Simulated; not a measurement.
# CH5BrFNSi: results and run times by method

CH5BrFNSi (SMILES N[SiH](Br)CF) has 10 atoms, and is taken here as neutral and with spin multiplicity 1. A run at the CCSD(T)/def2-TZVPP level (253 basis functions) finished in 4.0 min, on 4 threads of an Arm Neoverse V2. Every run below took under five minutes.

Neighbour distances include: Si–Br 2.24 Å, Si–N 1.70 Å, Si–C 1.89 Å, C–F 1.39 Å. Single points, run with an electronic-structure code. Each one ran with 4 threads of an Arm Neoverse V2.

| Method | Basis | Energy (hartree) | Correlation energy (hartree) | HOMO–LUMO gap (eV) | Dipole (D) | Wall time | Notes |
| --- | --- | --- | --- | --- | --- | --- | --- |
| PBE-D4 | def2-TZVPP (253 functions) | −3058.78429 | – | 5.72 | 1.86 | 2.5 s | also forces |
| r²SCAN-D4 | def2-TZVPP (253 functions) | −3059.39698 | – | 6.46 | 1.92 | 4.8 s | also forces |
| B3LYP-D4 | def2-TZVPP (253 functions) | −3059.59732 | – | 7.50 | 1.92 | 5.5 s | also forces |
| PBE0-D4 | def2-TZVPP (253 functions) | −3058.91155 | – | 8.02 | – | 3.2 s |  |
| ωB97X-V | def2-TZVPP (253 functions) | −3059.18893 | – | 12.44 | – | 8.5 s |  |
| B2PLYP | def2-TZVPP (253 functions) | −3058.89443 | – | – | – | 6.0 s | 17 frozen orbitals |
| MP2 | def2-QZVPP (480 functions) | −3057.66815 | −1.40702 | – | – | 24 s | 17 frozen orbitals |
| CCSD(T) | def2-TZVPP (253 functions) | −3057.29230 | −1.09869 | – | – | 4.0 min | 17 frozen orbitals |

On like hardware and at like settings, r²SCAN-D4/def2-TZVPP took about 1.9 times as long as PBE-D4/def2-TZVPP, and B3LYP-D4/def2-TZVPP about 2.2 times. No ratio to PBE-D4/def2-TZVPP is drawn for the other higher levels, since the runs differ in settings.

The CCSD(T)/def2-TZVPP run was launched with `dft run in.yaml --threads 4 --pin off --events-out ev --progress --plain --max-ram 10444MiB`.

Each time is the wall time of a single run on a shared host, where other jobs can slow it. The times of the program are those of a development build of December 2026. Unless noted, its times include a search for a lower state from other starts. The results hold for the settings shown, and need not be converged.
